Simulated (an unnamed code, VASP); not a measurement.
# RbTl: results and run times by method

The system is a crystal of composition RbTl. A run at the HSE06 level (4 atoms, 2×2×2 k mesh) took 3.9 min in VASP, with 1 MPI rank on an AMD EPYC (Zen 5).

Cell: 4 atoms, space group Fd-3m, edges of 6.009 Å, angles of 60°, 38.35 Å³ per atom. Single point, computed with VASP 6.6.1. Settings: plane waves to 400 eV with PAW (Rb_sv, Tl_d); a 2×2×2 k mesh; no spin polarisation. HSE06 took 3.9 min with 1 MPI rank on an AMD EPYC (Zen 5). Result: no gap, pressure 1.3 GPa.

The time of HSE06 includes a first step with PBE, which took 9.8 s.

Starting cell: 4 atoms, space group Fd-3m, edges of 6.860 Å, angles of 60°, 57.06 Å³ per atom. Relaxation of cell and atoms, run with the unnamed code. Settings: plane waves to 420 eV with PAW; a 7×7×7 k mesh; no spin polarisation; PBEsol. Result: relaxed volume 35.41 Å³/atom, no gap.

Each step of the HSE06 run was launched with `mpirun -np 1 vasp_std > vasp.out`.

Times are wall-clock times, each measured once on a shared host, where other jobs can slow it. The 2×2×2 mesh is coarse, and a denser one would cost more. Results belong to these settings; their convergence is not shown here.
